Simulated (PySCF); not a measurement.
# Timings for C7H10ClF: PBE and B3LYP

C7H10ClF (SMILES CC1(Cl)C2CC(F)CC21) has 19 atoms, and is taken here as neutral and with spin multiplicity 1. An NMR calculation at the B3LYP/pcSseg-1 level (210 basis functions) finished in 34 s in PySCF, on 1 thread of an Arm Neoverse V2. Every run below took under a minute.

Neighbour distances: C–Cl 1.77 Å, C–F 1.38 Å, C–C 1.50 to 1.54 Å, C–H 1.08 to 1.10 Å. NMR calculation, run with PySCF 2.14.0 (with in-house routines). Settings: pcSseg-1 (210 functions); density fitting; continuum solvent, acetone. B3LYP took 34 s on 1 thread of an Arm Neoverse V2. Result: mean C shielding 132.5 ppm, mean H shielding 29.49 ppm, HOMO–LUMO gap 8.12 eV.

Another geometry was used too. Neighbour distances: C–Cl 1.76 Å, C–F 1.37 Å, C–C 1.50 to 1.54 Å, C–H 1.09 to 1.10 Å. Single point, run with PySCF 2.14.0 (with in-house routines). Settings: cc-pVDZ (180 functions); density fitting; continuum solvent, acetonitrile. PBE took 14 s on 1 thread of an Arm Neoverse V2. Result: energy −832.15004 hartree, HOMO–LUMO gap 6.27 eV, dipole 4.06 D.

Each time is the wall time of a single run on a shared host, where other jobs can slow it. Results belong to these settings; their convergence is not shown here.
